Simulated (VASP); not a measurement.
# Ba2S3: results and run times by method

The system is a crystal of composition Ba2S3. A run at the HSE06 level (5 atoms, 3×3×3 k mesh) finished in 11 min in VASP, with 1 MPI rank on an Intel Xeon Platinum 8559C (Emerald Rapids).

Cell: 5 atoms, space group Immm, edges of 6.427, 4.533 and 6.427 Å, angles of 69.3°, 108.4° and 110.7°, 32.00 Å³ per atom. Single points with forces and stress, computed with VASP 6.6.1. Settings: no spin polarisation.

| Method | Basis | k mesh | Gap (eV) | Pressure (GPa) | Largest force (eV/Å) | Wall time | Hardware | Notes |
| --- | --- | --- | --- | --- | --- | --- | --- | --- |
| PBE | PAW (Ba_sv, S), 520 eV | 8×8×8 | none | −4.2 | 0.629 | 3.5 min | 1 MPI rank, Intel Xeon 6975P-C (Granite Rapids) | also fields on a grid |
| HSE06 | PAW (Ba_sv, S), 400 eV | 3×3×3 | none | −5.0 | 0.787 | 11 min | 1 MPI rank, Intel Xeon Platinum 8559C (Emerald Rapids) |  |

No ratio is drawn from the two times, since the runs differ in hardware and settings. The forces show that the atoms are well away from equilibrium. The time of HSE06 includes a first step with PBE, which took 13 s.

Each step of the HSE06 run was launched with `mpirun -np 1 vasp_std > vasp.out`.

Each time is the wall time of a single run on a shared host, where other jobs can slow it. The 3×3×3 mesh is coarse, and a denser one would cost more. The results hold for the settings shown, and need not be converged.
